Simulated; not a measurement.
The cost of calculations on CCl2F3Si

CCl2F3Si (SMILES F[C+](Cl)[Si](F)(F)Cl) has 7 atoms, and is taken here with a charge of +1 and with spin multiplicity 1. A run at the CCSD(T)/def2-SVP level (110 basis functions) took 19 s, on 2 threads of an Intel Xeon Platinum 8259CL (Cascade Lake). Every run below took under a minute.

Neighbour distances include: Si–Cl 1.98 Å, C–Cl 1.63 Å, Si–F 1.58 Å, Si–C 1.97 Å. Single points, run with an electronic-structure code. Each one ran with 2 threads of an Intel Xeon Platinum 8259CL (Cascade Lake).

Method   Basis                       Energy (hartree)  Correlation energy (hartree)  HOMO–LUMO gap (eV)  Wall time  Notes
PBE0     def2-SVPD (167 functions)   −1545.97228       –                             5.03                8.1 s      also forces
MP2      def2-TZVPP (250 functions)  −1545.51114       −1.36001                      –                   13 s       19 frozen orbitals
CCSD(T)  def2-SVP (110 functions)    −1544.36035       −1.08384                      –                   19 s       19 frozen orbitals

No ratio to PBE0/def2-SVPD is drawn for MP2/def2-TZVPP or CCSD(T)/def2-SVP, since the runs differ in settings.

Another geometry was used too. Neighbour distances include: Si–Cl 1.92 Å, C–Cl 1.61 Å, Si–F 1.58 Å, Si–C 2.04 Å. Single point, run with an electronic-structure code. Settings: def2-SVP (110 functions); no search from other starts. r²SCAN-D4 took 2.4 s on 2 threads of an Intel Xeon Platinum 8259CL (Cascade Lake). Result: energy −1546.45612 hartree, HOMO–LUMO gap 3.70 eV.

The CCSD(T)/def2-SVP run was launched with:
    dft run input.yaml --threads 2 --pin off --max-ram 4350MiB --events-out events.jsonl --progress --plain --runs-dir runs

Times are wall-clock times, each measured once on a shared host, where other jobs can slow it. The times of the program are those of a development build of December 2026. Unless noted, its times include a search for a lower state from other starts. Results belong to these settings; their convergence is not shown here.
